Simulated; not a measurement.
# What PBE and r²SCAN cost for W4RuGe2

The system is a crystal of composition W4RuGe2. A run at the r²SCAN level (7 atoms, 12×12×12 k mesh) finished in 2.0 min, on 1 thread of an Intel Xeon at 2.7 GHz. Every run below took under five minutes.

Cell: 7 atoms, space group R-3m, edges of 6.914 Å, angles of 37.1°, 15.36 Å³ per atom. Single points with forces and stress, computed with an electronic-structure code. Settings: a 12×12×12 k mesh; no spin polarisation. Hardware for each run: 1 thread of an Intel Xeon at 2.7 GHz.
- PBE (plane waves to 420 eV with PAW; also bands on a path, DOS, Bader charges, populations and fields on a grid): 4.7 min; no gap, pressure 0.0 GPa, largest force 0.004 eV/Å
- r²SCAN (plane waves to 500 eV with PAW): 2.0 min; no gap, pressure −5.2 GPa, largest force 0.173 eV/Å

No ratio is drawn from the two times, since the runs differ in settings.

The r²SCAN run was launched with `dft run input.yaml --threads 1 --pin off --max-ram 2560MiB --backend cpu --events-out ev --progress --plain --runs-dir out`.

Each time is the wall time of a single run on a host shared with other jobs, which makes it rough. The times of the program are those of a development build of December 2026. The results hold for the settings shown, and need not be converged.
